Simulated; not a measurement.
Cu2Te at 11 levels of theory: results, times and hardware

Cu2Te has 3 atoms, and is taken here as neutral and with spin multiplicity 1. A run at the CCSD(T)/def2-TZVPP level (178 basis functions) took 20 s, on 2 threads of an Arm Neoverse V2, building on an earlier run. Every run below took under a minute.

Neighbour distances: Cu–Te 2.42 Å, Cu–Cu 2.64 Å. Single points, computed with an electronic-structure code. Settings: no search from other starts. Each one ran with 2 threads of an Arm Neoverse V2.

Method      Basis                       Energy (hartree)  Correlation energy (hartree)  HOMO–LUMO gap (eV)  Dipole (D)  Wall time  Notes
BLYP-D4     def2-TZVP (140 functions)   −3549.30206       –                             1.15                –           2.7 s      core potential; started from an earlier run
PBE-D4      def2-TZVP (140 functions)   −3548.66139       –                             1.23                3.58        2.6 s      core potential; started from an earlier run; also forces
r²SCAN-D4   def2-TZVP (140 functions)   −3549.21928       –                             1.53                –           5.5 s      core potential; started from an earlier run
HF          STO-3G (63 functions)       −9787.84201       –                             6.42                –           8.0 s
BHLYP-D4    def2-TZVP (140 functions)   −3548.96290       –                             4.28                –           4.4 s      core potential; started from an earlier run
PBE0-D4     def2-TZVP (140 functions)   −3548.66538       –                             2.89                –           4.1 s      core potential; started from an earlier run
r²SCAN0-D4  def2-TZVP (140 functions)   −3549.08319       –                             3.09                –           7.5 s      core potential; started from an earlier run
PBE-QIDH    def2-TZVP (140 functions)   −3547.92689       –                             –                   –           6.0 s      22 frozen orbitals; core potential; started from an earlier run
MP2         def2-TZVP (140 functions)   −3546.24990       −1.31862                      –                   –           3.1 s      22 frozen orbitals; core potential; started from an earlier run
RPA@PBE     def2-TZVP (140 functions)   −3546.44365       −1.62224                      –                   –           5.5 s      22 frozen orbitals; core potential; started from an earlier run
CCSD(T)     def2-TZVPP (178 functions)  −3546.30180       −1.36849                      –                   –           20 s       22 frozen orbitals; core potential; started from an earlier run

No ratio to PBE-D4/def2-TZVP is drawn for the higher levels, since the runs differ in settings.

The CCSD(T)/def2-TZVPP run was launched with:
    dft run in.yaml --threads 2 --pin off --events-out ev --progress --plain --max-ram 4352MiB

Times are wall-clock times, each measured once on a host shared with other jobs, which makes it rough. The times of the program are those of a development build of December 2026. Results belong to these settings; their convergence is not shown here.
